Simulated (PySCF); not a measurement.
# How long does PBE0 take for C6H6ClF?

C6H6ClF (SMILES C#CC(Cl)C=C(C)F) has 14 atoms, and is taken here as neutral and with spin multiplicity 1. An NMR calculation at the PBE0/pcSseg-1 level (173 basis functions) finished in 21 s in PySCF, on 1 thread of an Intel Xeon Platinum 8488C (Sapphire Rapids). Every run below took under a minute.

Neighbour distances: C–Cl 1.83 Å, C–F 1.35 Å, C–C 1.20 to 1.49 Å, C–H 1.05 to 1.09 Å. NMR calculation, computed with PySCF 2.14.0 (with in-house routines). Settings: pcSseg-1 (173 functions); density fitting. PBE0 took 21 s on 1 thread of an Intel Xeon Platinum 8488C (Sapphire Rapids). Result: mean C shielding 99.9 ppm, mean H shielding 28.56 ppm, HOMO–LUMO gap 6.69 eV.

Another geometry was used too. Neighbour distances: C–Cl 1.80 Å, C–F 1.34 Å, C–C 1.20 to 1.50 Å, C–H 1.06 to 1.09 Å. NMR calculation, run with PySCF 2.14.0 (with in-house routines). Settings: pcSseg-1 (173 functions); density fitting; continuum solvent, water. BP86 took 18 s on 1 thread of an Intel Xeon Platinum 8488C (Sapphire Rapids). Result: mean C shielding 95.3 ppm, mean H shielding 28.23 ppm, HOMO–LUMO gap 4.54 eV.

Each time is the wall time of a single run on a host shared with other jobs, which makes it rough. The results hold for the settings shown, and need not be converged.
